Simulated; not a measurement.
# How long does r²SCAN take for CH2BIZn?

CH2BIZn has 6 atoms, and is taken here as neutral and with spin multiplicity 3, which need not be its ground state. A run at the r²SCAN-D4/def2-SVP level (95 basis functions) finished in 7.5 s, on 1 thread of an Arm Neoverse V1. Every run below took under a minute.

Neighbour distances: B–I 2.15 Å, Zn–C 2.36 Å, B–C 1.48 Å, C–H 1.09 Å. Single points, run with an electronic-structure code. Settings: unrestricted. Each one ran with 1 thread of an Arm Neoverse V1.
- r²SCAN-D4 (def2-SVP, 95 functions; no search from other starts; core potential): 7.5 s; energy −2140.93241 hartree
- HF (STO-3G, 57 functions): 48 s; energy −8671.03594 hartree

No ratio is drawn from the two times, since the runs differ in settings. ⟨S²⟩ of the unrestricted determinant reaches 3.04, against 2.00 for a pure spin state.

The r²SCAN-D4/def2-SVP run was launched with `dft run input.yaml --threads 1 --pin off --max-ram 2610MiB --events-out events.jsonl --progress --plain --runs-dir runs`.

Times are wall-clock times, each measured once on a shared host, where other jobs can slow it. The program was a development build of December 2026, and later builds may differ in speed. Unless noted, its times include a search for a lower state from other starts. Results belong to these settings; their convergence is not shown here.
